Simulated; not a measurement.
# C4H5BrSeSi: results and run times by method

C4H5BrSeSi (SMILES [SiH3]c1cc[se]c1Br) has 12 atoms, and is taken here as neutral and with spin multiplicity 1. A run at the CCSD(T)/def2-SVP level (163 basis functions) needed 2.8 min, on 2 threads of an Intel Xeon at 2.5 GHz (Skylake/Cascade Lake). Every run below took under five minutes.

Neighbour distances include: C–Br 1.87 Å, C–Se 1.85 to 1.86 Å, Si–C 1.88 Å, C–C 1.36 to 1.44 Å. Single points, run with an electronic-structure code. Hardware for each run: 2 threads of an Intel Xeon at 2.5 GHz (Skylake/Cascade Lake).
- MP2 (def2-TZVPP, 332 functions; 27 frozen orbitals): 59 s; energy −5416.91709 hartree, correlation energy −1.31499 hartree
- CCSD(T) (def2-SVP, 163 functions; 27 frozen orbitals): 2.8 min; energy −5415.88607 hartree, correlation energy −1.17102 hartree

No ratio is drawn from the two times, since the runs differ in settings.

Another geometry was used too. Neighbour distances include: C–Br 1.88 Å, C–Se 1.86 to 1.87 Å, Si–C 1.88 Å, C–C 1.36 to 1.42 Å. Single point, computed with an electronic-structure code. Settings: def2-SVP (163 functions); no search from other starts. r²SCAN-D4 took 9.6 s on 2 threads of an Intel Xeon at 2.5 GHz (Skylake/Cascade Lake). Result: energy −5419.67298 hartree, HOMO–LUMO gap 4.13 eV.

The CCSD(T)/def2-SVP run was launched with `dft run input.yaml --threads 2 --pin off --max-ram 5220MiB --events-out events.jsonl --progress --plain --runs-dir runs`.

Times are wall-clock times, each measured once on a shared host, where other jobs can slow it. The times of the program are those of a development build of December 2026. Unless noted, its times include a search for a lower state from other starts. The results hold for the settings shown, and need not be converged.
